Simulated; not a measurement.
# What PBE and HSE06 cost for NaW18S36

The system is a supercell of composition NaW18S36 with a charge of +1 per cell. A run at the HSE06 level (55 atoms, 1×1×1 shifted k mesh) took 2.3 min, on 8 threads of an Intel Xeon Platinum 8259CL (Cascade Lake), building on an earlier run. Every run below took under five minutes.

Cell: 55 atoms, edges of 9.381, 9.381 and 12.165 Å, angles of 90°, 90° and 120°, 16.86 Å³ per atom. Single points with forces, run with an electronic-structure code. Settings: a 1×1×1 shifted k mesh; no spin polarisation. Hardware for each run: 8 threads of an Intel Xeon Platinum 8259CL (Cascade Lake).

| Method | Basis | Gap (eV) | Largest force (eV/Å) | Wall time | Notes |
| --- | --- | --- | --- | --- | --- |
| PBE | PAW (an earlier set), 550 eV | 1.85 | 0.019 | 18 s |  |
| r²SCAN | PAW (an earlier set), 500 eV | 1.99 | 0.335 | 16 s |  |
| HSE06 | PAW (an earlier set), 420 eV | – | 0.540 | 2.3 min | started from an earlier run; also populations and analysis of states |

No ratio to PBE is drawn for r²SCAN or HSE06, since the runs differ in settings. At one k point in this cell, the results of HSE06 may be off.

The HSE06 run was launched with `dft run input.yaml --threads 8 --pin off --max-ram 18841MiB --backend cpu --events-out ev --progress --plain --runs-dir out`.

Each time is the wall time of a single run on a host shared with other jobs, which makes it rough. The times of the program are those of a development build of December 2026. Gaps lie between the cell's highest filled and lowest empty level on the k mesh. The 1×1×1 mesh is coarse, and a denser one would cost more. Results belong to these settings; their convergence is not shown here.
